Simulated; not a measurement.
# Hf2Cl8 at 2 levels of theory: results, times and hardware

Hf2Cl8 has 10 atoms, and is taken here with a charge of −1 and with spin multiplicity 2. A run at the PBE0-D4/def2-TZVP level (376 basis functions) took 2.8 min, on 4 threads of an Intel Xeon at 2.5 GHz. Every run below took under five minutes.

Neighbour distances: Hf–Hf 4.11 Å, Hf–Cl 2.33 to 2.72 Å. Single points, run with an electronic-structure code. Settings: def2-TZVP (376 functions); unrestricted; no search from other starts; core potential. Hardware for each run: 4 threads of an Intel Xeon at 2.5 GHz.

| Method | Energy (hartree) | Wall time | Notes |
| --- | --- | --- | --- |
| PBE-D4 | −3777.04104 | 87 s | started from an earlier run |
| PBE0-D4 | −3777.26581 | 2.8 min |  |

No cost ratio is given, since the runs differ in settings. The highest filled level lies above zero in at least one run, where the extra charge is then held only by the finite basis.

The PBE0-D4 run was launched with `dft run in.yaml --threads 4 --pin off --events-out ev --progress --plain --max-ram 6963MiB`.

Each time is the wall time of a single run on a host shared with other jobs, which makes it rough. The times of the program are those of a development build of December 2026. The results hold for the settings shown, and need not be converged.
